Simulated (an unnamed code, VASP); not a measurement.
# What PBE cost for BSi32

The system is a supercell of composition BSi32 with a charge of +1 per cell.

Cell: 33 atoms, edges of 9.474 Å, angles of 109.5°, 19.84 Å³ per atom. Single points with forces, run with the unnamed code. Settings: a 1×1×1 shifted k mesh; no spin polarisation.
- LDA (plane waves to 420 eV with PAW (an earlier set)): 2.1 s on 8 threads of an Intel Xeon Platinum 8259CL (Cascade Lake); gap 1.12 eV, largest force 0.096 eV/Å
- PBE (plane waves to 550 eV with PAW (an earlier set)): 3.3 s on 8 threads of an Intel Xeon Platinum 8259CL (Cascade Lake); gap 1.19 eV, largest force 0.032 eV/Å
- r²SCAN (plane waves to 500 eV with PAW (an earlier set)): 4.0 s on 8 threads of an Intel Xeon Platinum 8259CL (Cascade Lake); gap 1.37 eV, largest force 0.175 eV/Å
- r²SCAN (plane waves to 500 eV with PAW): 3.0 s on one NVIDIA H100 GPU and 2 threads of an AMD EPYC 7R13 (Zen 3); gap 1.37 eV, largest force 0.176 eV/Å

No ratio to PBE is drawn for r²SCAN (CPU) or r²SCAN (GPU), since the runs differ in hardware or settings.

Cell: 33 atoms, edges of 9.474 Å, angles of 109.5°, 19.84 Å³ per atom. Its atoms' positions may differ from those above. Single point with forces and stress, run with VASP 6.6.1. Settings: plane waves to 420 eV with PAW (B, Si); a 1×1×1 shifted k mesh; no spin polarisation; symmetry off; PBE0 (PRECFOCK = Fast) with 1 MPI rank on an Intel Xeon. Result: largest force 16.544 eV/Å.

The forces show that the atoms are well away from equilibrium.

Each step of the PBE0 run was launched with `mpirun -np 1 vasp_std > vasp.out`.

Times are wall-clock times, each measured once on a host shared with other jobs, which makes it rough. Other jobs may have used the GPU too. The unnamed code was a development build of December 2026, and later builds may differ in speed. Gaps lie between the cell's highest filled and lowest empty level on the k mesh. The 1×1×1 mesh is coarse, and a denser one would cost more. Results belong to these settings; their convergence is not shown here.
